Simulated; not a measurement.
# What PBEsol and r²SCAN cost for Au2S

The system is a periodic cell of composition Au2S. A relaxation of cell and atoms at the r²SCAN+rVV10 level (6 atoms, 6×6×6 k mesh) needed 70 s, on 2 threads of an Arm Neoverse V2. Every run below took under five minutes.

Starting cell: 6 atoms, edges of 5.364, 5.211 and 5.354 Å, angles of 61°, 58.2° and 60.8°, 17.62 Å³ per atom. Relaxation of cell and atoms, run with an electronic-structure code. Settings: plane waves to 500 eV with PAW; a 6×6×6 k mesh; no spin polarisation. r²SCAN+rVV10 took 70 s on 2 threads of an Arm Neoverse V2. Result: relaxed volume 17.99 Å³/atom, no gap.

Starting cell: 6 atoms, space group P1, edges of 5.393, 5.222 and 5.375 Å, angles of 61.3°, 58.2° and 60.9°, 17.86 Å³ per atom. Relaxation of cell and atoms, run with an electronic-structure code. Settings: plane waves to 420 eV with PAW; a 4×4×4 k mesh; no spin polarisation. PBEsol took 4.5 min on 2 threads of an Arm Neoverse V2. Result: relaxed volume 18.60 Å³/atom, no gap.

The r²SCAN+rVV10 run was launched with `dft run input.yaml --threads 2 --pin off --max-ram 2211MiB --backend cpu --events-out ev --progress --plain --runs-dir out`.

Times are wall-clock times, each measured once on a shared host, where other jobs can slow it. The program was a development build of December 2026, and later builds may differ in speed. The results hold for the settings shown, and need not be converged.
